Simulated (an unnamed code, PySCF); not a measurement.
# What B97-D and PBE0 cost for C5H4O

C5H4O (SMILES C=Cc1cc1=O) has 10 atoms, and is taken here as neutral and with spin multiplicity 1. An NMR calculation at the PBE0/pcSseg-1 level (122 basis functions) took 14 s in PySCF, on 1 thread of an Arm Neoverse V1.

Neighbour distances: C–O 1.19 Å, C–C 1.33 to 1.44 Å, C–H 1.07 to 1.08 Å. NMR calculations, run with PySCF 2.14.0 (with in-house routines). Settings: pcSseg-1 (122 functions); density fitting. Each run used 1 thread of an Arm Neoverse V1.

| Method | Mean C shielding (ppm) | Mean H shielding (ppm) | HOMO–LUMO gap (eV) | Wall time | Notes |
| --- | --- | --- | --- | --- | --- |
| B97-D | 36.8 | 24.76 | 2.48 | 12 s |  |
| PBE0 | 35.9 | 24.52 | 4.77 | 14 s | also field gradients, a triplet excitation and fields on a grid |

No ratio is drawn from the two times, since the runs differ in settings.

Neighbour distances: C–O 1.19 Å, C–C 1.33 to 1.44 Å, C–H 1.07 to 1.08 Å. Single point, run with the unnamed code. Settings: def2-SVP (104 functions); no search from other starts. r²SCAN-D4 result: energy −267.69841 hartree.

The r²SCAN-D4/def2-SVP run was launched with `dft run input.yaml --threads 2 --pin off --max-ram 4350MiB --events-out events.jsonl --progress --plain --runs-dir runs`.

Each time is the wall time of a single run on a host shared with other jobs, which makes it rough. The results hold for the settings shown, and need not be converged.
